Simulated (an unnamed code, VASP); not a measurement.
# Mg2SO: results and run times by method

The system is a crystal of composition Mg2SO. A run at the G₀W₀@PBE level (4 atoms, 4×4×4 k mesh) finished in 2.8 min in the unnamed code, on 2 threads of an Arm Neoverse V2.

Cell: 4 atoms, space group R3m, edges of 6.377 Å, angles of 32.7°, 16.86 Å³ per atom. Single points, run with the unnamed code. Settings: no spin polarisation.

| Method | Basis | k mesh | Gap (eV) | Pressure (GPa) | Largest force (eV/Å) | Correlation energy (eV/atom) | Wall time | Hardware | Notes |
| --- | --- | --- | --- | --- | --- | --- | --- | --- | --- |
| PBE | PAW, 420 eV | 8×8×8 | 1.31 | 1.9 | 0.116 | – | 5.7 s | 2 threads, Arm Neoverse V2 | also forces, stress and bands on a path |
| r²SCAN | PAW, 500 eV | 8×8×8 | 1.85 | 0.0 | 0.001 | – | 10 s | 2 threads, Arm Neoverse V2 | also forces, stress and bands on a path |
| HSE06 | PAW, 420 eV | 4×4×4 | 2.36 | 0.0 | 0.025 | – | 13 s | 4 threads, Arm Neoverse V2 | also forces, stress and fields on a grid |
| PBE0 | PAW, 420 eV | 6×6×6 | 3.05 | −0.1 | 0.031 | – | 2.1 min | 2 threads, Arm Neoverse V2 | also forces, stress and bands on a path |
| RPA@PBE | norm-conserving potentials, 1240 eV | 4×4×4 | – | – | – | −10.191 | 17 min | 1 × NVIDIA H100 + 2 threads, AMD EPYC 7R13 (Zen 3) | response to 254 eV, extrapolated |
| G₀W₀@HSE06 | PAW, 420 eV | 4×4×4 | 3.57 | – | – | – | 4.6 min | 2 threads, Arm Neoverse V2 | 253 empty bands; screening to 140 eV; contour deformation |
| G₀W₀@PBE | PAW, 420 eV | 4×4×4 | 2.91 | – | – | – | 2.8 min | 2 threads, Arm Neoverse V2 | 253 empty bands; screening to 140 eV; plasmon pole |
| G₀W₀@r²SCAN | PAW, 500 eV | 4×4×4 | 3.29 | – | – | – | 3.7 min | 2 threads, Arm Neoverse V2 | 253 empty bands; screening to 140 eV; contour deformation |

No ratio to PBE is drawn for the higher levels, since the runs differ in hardware or settings. The 3.57 eV of G₀W₀@HSE06 is a quasiparticle gap; its starting point has 2.36 eV.

The cell is the same as above. Single points, run with VASP 6.6.1. Settings: no spin polarisation.

| Method | Basis | k mesh | Gap (eV) | Pressure (GPa) | Largest force (eV/Å) | Hardware | Notes |
| --- | --- | --- | --- | --- | --- | --- | --- |
| PBE | PAW (Mg, O, S), 600 eV | 6×6×6 | 1.30 | 1.6 | 0.121 | 1 MPI rank, Intel Xeon Platinum 8481C (Sapphire Rapids) | also forces and stress |
| r²SCAN | PAW (Mg, O, S), 660 eV | 6×6×6 | 1.83 | −0.4 | 0.006 | 1 MPI rank, AMD EPYC (Zen 5) | also forces and stress |
| HSE06 | PAW (Mg, O, S), 520 eV | 4×4×4 | 2.34 | −0.2 | 0.010 | 1 MPI rank, Intel Xeon Platinum 8481C (Sapphire Rapids) | also forces and stress |
| G₀W₀@PBE | PAW (Mg_GW, O_GW, S_GW), 500 eV | 6×6×6 | 2.77 | – | – | 1 MPI rank, Intel Xeon | 117 bands; screening to 80 eV; PRECFOCK = Fast |

The 2.77 eV of G₀W₀@PBE is a quasiparticle gap; its starting point has 1.29 eV.

Starting cell: 4 atoms, space group R3m, edges of 6.426 Å, angles of 32.7°, 17.26 Å³ per atom. Relaxation of cell and atoms, computed with the unnamed code. Settings: plane waves to 500 eV with PAW; an 8×8×8 k mesh; no spin polarisation. r²SCAN took 37 s on 2 threads of an Arm Neoverse V2. Result: relaxed volume 16.86 Å³/atom, gap 1.85 eV.

The G₀W₀@PBE (unnamed code) run was launched with `dft run input.yaml --threads 2 --pin off --max-ram 3686MiB --backend cpu --events-out ev --progress --plain --runs-dir out`.

Each time is the wall time of a single run on a host shared with other jobs, which makes it rough. Other jobs may have used the GPU too. The unnamed code was a development build of December 2026, and later builds may differ in speed. Gaps are read on the k mesh, which can miss the band edges. The results hold for the settings shown, and need not be converged.
